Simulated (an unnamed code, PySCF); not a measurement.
# Timings for C3H10SSeSi: r²SCAN and more

C3H10SSeSi (SMILES C[Se]CCS[SiH3]) has 16 atoms, and is taken here as neutral and with spin multiplicity 1.

Neighbour distances include: C–Se 1.95 to 1.97 Å, Si–S 2.14 Å, C–S 1.83 Å, C–C 1.51 Å. Single points, run with the unnamed code. Each one ran with 4 threads of an Arm Neoverse V1.
- r²SCAN-D4 (def2-SVP, 160 functions; no search from other starts): 2.8 s; energy −3208.85048 hartree
- HF (STO-3G, 61 functions): 0.30 s; energy −3170.40514 hartree

No ratio is drawn from the two times, since the runs differ in settings.

Neighbour distances include: C–Se 1.95 to 1.97 Å, Si–S 2.14 Å, C–S 1.83 Å, C–C 1.51 Å. TDDFT calculation with polarisability, computed with PySCF 2.14.0 (with in-house routines). Settings: def2-SVPD (232 functions); density fitting; PBE0 (6 singlets and 2 triplets). Result: lowest singlet excitation 4.55 eV, HOMO–LUMO gap 5.90 eV.

The r²SCAN-D4/def2-SVP run was launched with `dft run input.yaml --threads 4 --pin off --max-ram 7830MiB --events-out events.jsonl --progress --plain --runs-dir runs`.

Each time is the wall time of a single run on a host shared with other jobs, which makes it rough. The times of the unnamed code are those of a development build of December 2026. Unless noted, its times include a search for a lower state from other starts. Results belong to these settings; their convergence is not shown here.
